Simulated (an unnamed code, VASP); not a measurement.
# PtSe2: results and run times by method

The system is a slab of composition PtSe2.

Cell: 3 atoms, edges of 3.703, 3.703 and 30.062 Å, angles of 90°, 90° and 120°. Single points with forces, stress and bands on a path, run with the unnamed code. Settings: no spin polarisation.

| Method | Basis | k mesh | Gap (eV) | Largest force (eV/Å) | Wall time | Hardware | Notes |
| --- | --- | --- | --- | --- | --- | --- | --- |
| PBE | PAW, 420 eV | 12×12×1 | 1.39 | 0.176 | 6.6 s | 4 threads, Arm Neoverse V1 | also fields on a grid |
| r²SCAN | PAW, 500 eV | 12×12×1 | 1.61 | 0.001 | 12 s | 4 threads, Arm Neoverse V1 | also fields on a grid |
| HSE06 | PAW, 420 eV | 6×6×1 | 2.21 | 0.273 | 2.7 min | 4 threads, Arm Neoverse V1 | also fields on a grid |
| PBE0 | PAW, 420 eV | 6×6×1 | 2.86 | 0.265 | 2.8 min | 4 threads, Arm Neoverse V1 |  |
| r²SCAN0 | PAW, 500 eV | 6×6×1 | 2.99 | 0.364 | 4.2 min | 4 threads, Arm Neoverse V1 |  |
| r²SCAN0 | PAW, 500 eV | 6×6×1 | 2.99 | 0.364 | 63 s | 1 × NVIDIA H100 + 2 threads, AMD EPYC 7R13 (Zen 3) |  |

No ratio to PBE is drawn for the higher levels, since the runs differ in hardware or settings.

Another structure of this composition: 3 atoms, edges of 3.724, 3.724 and 18.174 Å, angles of 90°, 90° and 120°. Single points, run with VASP 6.6.1. Settings: a 6×6×1 k mesh; no spin polarisation. Each one ran with 1 MPI rank on an Intel Xeon.

| Method | Basis | Gap (eV) | Largest force (eV/Å) | Notes |
| --- | --- | --- | --- | --- |
| PBE | PAW (Pt, Se), 400 eV | 1.63 | 0.011 | also forces and stress |
| G₀W₀@PBE | PAW (Pt_GW, Se_GW), 500 eV | 2.47 | – | 71 bands; screening to 60 eV; PRECFOCK = Fast |

The 2.47 eV of G₀W₀@PBE is a quasiparticle gap; its starting point has 1.63 eV.

Starting cell: 3 atoms, edges of 3.703, 3.703 and 30.062 Å, angles of 90°, 90° and 120°. Relaxation of the atoms and part of the cell, computed with the unnamed code. Settings: plane waves to 420 eV with PAW; a 6×6×1 k mesh; no spin polarisation. HSE06 took 2.0 min on one NVIDIA H100 GPU and 2 threads of an AMD EPYC 7R13 (Zen 3). Result: gap 2.27 eV.

Another structure of this composition, at the start: 3 atoms, edges of 3.748, 3.748 and 30.062 Å, angles of 90°, 90° and 120°. Relaxations of the atoms and part of the cell, run with the unnamed code. Settings: a 12×12×1 k mesh; no spin polarisation. Each run used one NVIDIA H100 GPU and 2 threads of an AMD EPYC 7R13 (Zen 3).

| Method | Basis | Gap (eV) | Wall time | Notes |
| --- | --- | --- | --- | --- |
| PBEsol | PAW, 420 eV | 1.42 | 11 s | also fields on a grid |
| r²SCAN | PAW, 500 eV | 1.61 | 12 s |  |

No ratio is drawn from the two times, since the runs differ in settings.

Each step of the G₀W₀@PBE run was launched with `mpirun -np 1 vasp_std > vasp.out`.

Each time is the wall time of a single run on a shared host, where other jobs can slow it. Other jobs may have used the GPU too. The unnamed code was a development build of December 2026, and later builds may differ in speed. Gaps lie between the cell's highest filled and lowest empty level on the k mesh. The results hold for the settings shown, and need not be converged.
